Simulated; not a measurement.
What r²SCAN and CCSD(T) cost for CBNSe

CBNSe (SMILES B#[N+][C-]=[Se]) has 4 atoms, and is taken here as neutral and with spin multiplicity 1. A run at the CCSD(T)/def2-TZVPP level (141 basis functions) needed 15 s, on 1 thread of an Arm Neoverse V1.

Neighbour distances: C–Se 1.68 Å, C–N 1.20 Å, B–N 1.34 Å. Single points, run with an electronic-structure code. Hardware for each run: 1 thread of an Arm Neoverse V1.

Method     Basis                    Energy (hartree)  Wall time  Notes
r²SCAN-D4  def2-SVP (74 functions)  −2518.71904       2.1 s      no search from other starts
HF         STO-3G (33 functions)    −2488.94666       0.20 s

No ratio is drawn from the two times, since the runs differ in settings.

Another geometry was used too. Neighbour distances: C–Se 1.71 Å, C–N 1.22 Å, B–N 1.40 Å. Single point, run with an electronic-structure code. Settings: def2-TZVPP (141 functions). CCSD(T) (12 frozen orbitals) took 15 s on 1 thread of an Arm Neoverse V1. Result: energy −2517.53079 hartree, correlation energy −0.71980 hartree.

The CCSD(T)/def2-TZVPP run was launched with:
    dft run input.yaml --threads 1 --pin off --max-ram 2610MiB --events-out events.jsonl --progress --plain --runs-dir runs

Each time is the wall time of a single run on a shared host, where other jobs can slow it. The times of the program are those of a development build of December 2026. Unless noted, its times include a search for a lower state from other starts. Results belong to these settings; their convergence is not shown here.
